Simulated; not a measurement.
# The cost of calculations on CHOSb

CHOSb (SMILES O=[C]=[SbH]) has 4 atoms, and is taken here as neutral and with spin multiplicity 3, which need not be its ground state. A run at the PBE0/def2-TZVPD level (142 basis functions) needed 4.2 s, on 2 threads of an Arm Neoverse V2. Every run below took under ten seconds.

Neighbour distances: C–Sb 2.05 Å, C–O 1.14 Å, Sb–H 1.71 Å. Single point, run with an electronic-structure code. Settings: def2-TZVPD (142 functions); unrestricted; core potential. PBE0 took 4.2 s on 2 threads of an Arm Neoverse V2. Result: energy −353.99677 hartree.

Another geometry was used too. Neighbour distances: C–Sb 1.98 Å, C–O 1.16 Å, Sb–H 1.70 Å. Single point, computed with an electronic-structure code. Settings: def2-SVP (59 functions); unrestricted; no search from other starts; core potential. r²SCAN-D4 took 1.2 s on 2 threads of an Arm Neoverse V2. Result: energy −354.00315 hartree.

The PBE0/def2-TZVPD run was launched with `dft run input.yaml --threads 2 --pin off --max-ram 4350MiB --events-out events.jsonl --progress --plain --runs-dir runs`.

Each time is the wall time of a single run on a shared host, where other jobs can slow it. The program was a development build of December 2026, and later builds may differ in speed. Unless noted, its times include a search for a lower state from other starts. Results belong to these settings; their convergence is not shown here.
